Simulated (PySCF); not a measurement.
# The cost of calculations on C3H8FPSi

C3H8FPSi (SMILES C[Si]1(P)CC1F) has 14 atoms, and is taken here as neutral and with spin multiplicity 1. An NMR calculation at the PBE0/pcSseg-1 level (156 basis functions) finished in 16 s in PySCF, on 1 thread of an Arm Neoverse V1. Every run below took under a minute.

Neighbour distances include: Si–P 2.24 Å, Si–C 1.90 to 1.91 Å, C–F 1.37 Å, C–C 1.53 Å. NMR calculations with field gradients, run with PySCF 2.14.0 (with in-house routines). Settings: density fitting. Each one ran with 1 thread of an Arm Neoverse V1.

| Method | Basis | Mean C shielding (ppm) | Mean H shielding (ppm) | HOMO–LUMO gap (eV) | Wall time |
| --- | --- | --- | --- | --- | --- |
| PBE0 | pcSseg-1 (156 functions) | 156.7 | 30.37 | 6.94 | 16 s |
| mPW1PW91 | 3-21G (78 functions) | 183.3 | 31.92 | 7.15 | 6.3 s |

No ratio is drawn from the two times, since the runs differ in settings.

Times are wall-clock times, each measured once on a host shared with other jobs, which makes it rough. Results belong to these settings; their convergence is not shown here.
